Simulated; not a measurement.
# Li8Br8 at 5 levels of theory: results, times and hardware

Li8Br8 has 16 atoms, and is taken here as neutral and with spin multiplicity 1. A run at the PBE0-D4/def2-SVP level (328 basis functions) needed 45 s, on 4 threads of an Arm Neoverse V1, building on an earlier run. Every run below took under a minute.

Neighbour distances: Li–Br 2.47 to 2.64 Å, Li–Li 2.94 to 3.17 Å. Single points, run with an electronic-structure code. Settings: no search from other starts. Hardware for each run: 4 threads of an Arm Neoverse V1.
- PBE-D4 (def2-SVP, 328 functions; started from an earlier run): 15 s; energy −20648.68761 hartree, HOMO–LUMO gap 5.42 eV
- r²SCAN-D4 (def2-SVP, 328 functions; started from an earlier run; also forces): 38 s; energy −20651.89623 hartree, HOMO–LUMO gap 6.42 eV
- HF (6-31G, 288 functions): 27 s; energy −20637.11572 hartree, HOMO–LUMO gap 11.92 eV
- B3LYP-D4 (6-31G, 288 functions): 34 s; energy −20651.83068 hartree, HOMO–LUMO gap 6.85 eV
- PBE0-D4 (def2-SVP, 328 functions; started from an earlier run; also forces): 45 s; energy −20649.46446 hartree, HOMO–LUMO gap 7.27 eV

At the same numerical settings on the same kind of machine, B3LYP-D4/6-31G took about 1.3 times as long as HF/6-31G. No ratio to HF/6-31G is drawn for PBE0-D4/def2-SVP, since the runs differ in settings.

The PBE0-D4/def2-SVP run was launched with `dft run in.yaml --threads 4 --pin off --events-out ev --progress --plain --max-ram 6963MiB`.

Times are wall-clock times, each measured once on a host shared with other jobs, which makes it rough. The program was a development build of December 2026, and later builds may differ in speed. The results hold for the settings shown, and need not be converged.
